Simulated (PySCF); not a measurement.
# The cost of calculations on C3H12O2Si3

C3H12O2Si3 (SMILES [SiH3]O[SiH](O[SiH3])C1CC1) has 20 atoms, and is taken here as neutral and with spin multiplicity 1. An NMR calculation at the PBE0/pcSseg-1 level (217 basis functions) took 77 s in PySCF, on 1 thread of an Arm Neoverse N1. Every run below took under five minutes.

Neighbour distances include: Si–O 1.65 to 1.66 Å, Si–C 1.85 Å, C–C 1.49 to 1.51 Å, Si–H 1.48 to 1.50 Å. NMR calculations, run with PySCF 2.14.0 (with in-house routines). Settings: pcSseg-1 (217 functions); density fitting. Hardware for each run: 1 thread of an Arm Neoverse N1.
- CAM-B3LYP: 1.7 min; mean C shielding 182.2 ppm, mean H shielding 28.32 ppm, HOMO–LUMO gap 10.47 eV
- PBE0 (continuum solvent, cyclohexane): 77 s; mean C shielding 183.8 ppm, mean H shielding 28.16 ppm, HOMO–LUMO gap 8.09 eV

No ratio is drawn from the two times, since the runs differ in settings.

Times are wall-clock times, each measured once on a shared host, where other jobs can slow it. Results belong to these settings; their convergence is not shown here.
